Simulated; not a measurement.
# CHBrCl at 11 levels of theory: results, times and hardware

CHBrCl has 4 atoms, and is taken here with a charge of +1 and with spin multiplicity 1. A run at the CCSD(T)/cc-pVDZ level (64 basis functions) finished in 7.2 s, on 1 thread of an Arm Neoverse V1. Every run below took under a minute.

Neighbour distances: C–Br 1.85 Å, C–Cl 1.69 Å, C–H 1.08 Å. Single points, run with an electronic-structure code. Settings: cc-pVDZ (64 functions). Each one ran with 1 thread of an Arm Neoverse V1.

| Method | Energy (hartree) | Correlation energy (hartree) | HOMO–LUMO gap (eV) | Wall time | Notes |
| --- | --- | --- | --- | --- | --- |
| BLYP | −3072.68563 | – | 2.42 | 4.2 s |  |
| PBE | −3072.05217 | – | 2.44 | 4.2 s |  |
| r²SCAN | −3072.59764 | – | 2.78 | 9.0 s |  |
| HF | −3069.97084 | – | 11.41 | 1.9 s |  |
| B3LYP | −3072.70691 | – | 4.14 | 5.4 s |  |
| HSE06 | −3072.16343 | – | 3.81 | 5.7 s |  |
| ωB97M-V | −3072.47902 | – | 9.00 | 45 s |  |
| PBE-QIDH | −3071.68078 | – | – | 7.8 s | 15 frozen orbitals |
| MP2 | −3070.36507 | −0.39422 | – | 2.3 s | 15 frozen orbitals |
| RPA@PBE | −3070.57619 | −0.64350 | – | 6.9 s | 15 frozen orbitals |
| CCSD(T) | −3070.40955 | −0.43870 | – | 7.2 s | 15 frozen orbitals |

On like hardware and at like settings, PBE-QIDH took about 1.9 times as long as PBE, MP2 about 0.54 times and RPA@PBE about 1.6 times. A ratio under one can come from fewer iterations or a quieter host. No ratio to PBE is drawn for CCSD(T), since the runs differ in settings. MP2 gives 90 % of the correlation energy of CCSD(T).

The CCSD(T) run was launched with `dft run input.yaml --threads 1 --pin off --max-ram 2610MiB --events-out events.jsonl --progress --plain --runs-dir runs`.

Each time is the wall time of a single run on a shared host, where other jobs can slow it. The program was a development build of December 2026, and later builds may differ in speed. Unless noted, its times include a search for a lower state from other starts. Results belong to these settings; their convergence is not shown here.
